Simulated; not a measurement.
# What PBE and RPA@PBE cost for Cd4O4

Cd4O4 has 8 atoms, and is taken here with a charge of −1 and with spin multiplicity 2. A run at the RPA@PBE/def2-SVPD level (228 basis functions) finished in 66 s, on 4 threads of an Arm Neoverse N1, building on an earlier run. Every run below took under five minutes.

Neighbour distances: Cd–Cd 3.24 to 3.47 Å, Cd–O 1.95 to 2.16 Å, O–O 1.35 Å. Single points, computed with an electronic-structure code. Settings: unrestricted; no search from other starts. Each run used 4 threads of an Arm Neoverse N1.

| Method | Basis | Energy (hartree) | Correlation energy (hartree) | Wall time | Notes |
| --- | --- | --- | --- | --- | --- |
| LDA | def2-TZVPD (320 functions) | −968.80548 | – | 30 s | core potential; started from an earlier run |
| PBE-D4 | def2-TZVPD (320 functions) | −971.80795 | – | 61 s | core potential; started from an earlier run; also forces |
| r²SCAN-D4 | def2-TZVPD (320 functions) | −972.14088 | – | 2.5 min | core potential; started from an earlier run |
| HF | STO-3G (128 functions) | −21941.47523 | – | 90 s |  |
| PBE0-D4 | def2-TZVPD (320 functions) | −971.67877 | – | 2.4 min | core potential; started from an earlier run |
| B2PLYP | def2-TZVPD (320 functions) | −971.27884 | – | 2.3 min | 4 frozen orbitals; core potential; started from an earlier run |
| MP2 | def2-SVPD (228 functions) | −968.69669 | −2.30666 | 2.9 min | 4 frozen orbitals; core potential; started from an earlier run |
| RPA@PBE | def2-SVPD (228 functions) | −969.50968 | −3.37629 | 66 s | 4 frozen orbitals; core potential; started from an earlier run |

No ratio to PBE-D4/def2-TZVPD is drawn for the higher levels, since the runs differ in settings. The highest filled level lies above zero in at least one run, where the extra charge is then held only by the finite basis. ⟨S²⟩ of the unrestricted determinant reaches 1.93, against 0.75 for a pure spin state.

The RPA@PBE/def2-SVPD run was launched with `dft run in.yaml --threads 4 --pin off --events-out ev --progress --plain --max-ram 4787MiB`.

Each time is the wall time of a single run on a host shared with other jobs, which makes it rough. The times of the program are those of a development build of December 2026. Results belong to these settings; their convergence is not shown here.
